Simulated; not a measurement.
# How long does HSE06 take for VSi14C16?

The system is a supercell of composition VSi14C16 with a charge of +1 per cell. A run at the HSE06 level (31 atoms, 1×1×1 shifted k mesh) finished in 20 s, on one NVIDIA H100 GPU and 2 threads of an AMD EPYC 7R13 (Zen 3), building on an earlier run. Every run below took under a minute.

Cell: 31 atoms, edges of 7.586 Å, angles of 109.5°, 10.84 Å³ per atom. Single points with forces, run with an electronic-structure code. Settings: a 1×1×1 shifted k mesh; spin-polarised; total moment held. Hardware for each run: one NVIDIA H100 GPU and 2 threads of an AMD EPYC 7R13 (Zen 3).

| Method | Basis | Gap (eV) | Largest force (eV/Å) | Net moment (μB) | Wall time | Notes |
| --- | --- | --- | --- | --- | --- | --- |
| PBE | PAW (an earlier set), 550 eV | 0.07 | 0.007 | 2.00 | 5.9 s |  |
| r²SCAN | PAW (an earlier set), 500 eV | 0.32 | 0.268 | 2.00 | 3.8 s |  |
| HSE06 | PAW (an earlier set), 420 eV | – | 0.301 | – | 20 s | started from an earlier run; also populations, field gradients and analysis of states |

No ratio to PBE is drawn for r²SCAN or HSE06, since the runs differ in settings. At one k point in this cell, the results of HSE06 may be off.

Times are wall-clock times, each measured once on a host shared with other jobs, which makes it rough. Other jobs may have used the GPU too. The times of the program are those of a development build of December 2026. With spin, its times can include a search for a lower state. Gaps lie between the cell's highest filled and lowest empty level on the k mesh. The 1×1×1 mesh is coarse, and a denser one would cost more. Some runs may not have reached the lowest state. The results hold for the settings shown, and need not be converged.
